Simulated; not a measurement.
# Timings for MgCd3: PBE and r²SCAN

The system is a crystal of composition MgCd3. A relaxation of cell and atoms at the r²SCAN level (8 atoms, 6×6×8 k mesh) finished in 6.6 min, on 1 thread of a virtual AMD Turin (Zen 5).

Starting cell: 8 atoms, space group P6_3/mmc, edges of 6.234, 6.234 and 5.045 Å, angles of 90°, 90° and 120°, 21.22 Å³ per atom. Relaxations of cell and atoms, run with an electronic-structure code. Settings: a 6×6×8 k mesh; no spin polarisation.
- PBE (plane waves to 420 eV with PAW): 3.0 min on 1 thread of an Intel Xeon at 2.5 GHz (Skylake/Cascade Lake); relaxed volume 21.88 Å³/atom, no gap
- r²SCAN (plane waves to 500 eV with PAW): 6.6 min on 1 thread of a virtual AMD Turin (Zen 5); relaxed volume 20.95 Å³/atom, no gap

No ratio is drawn from the two times, since the runs differ in hardware and settings.

The r²SCAN run was launched with `dft run input.yaml --threads 1 --pin off --max-ram 3072MiB --backend cpu --events-out ev --progress --plain --runs-dir out`.

Times are wall-clock times, each measured once on a shared host, where other jobs can slow it. The program was a development build of December 2026, and later builds may differ in speed. The results hold for the settings shown, and need not be converged.
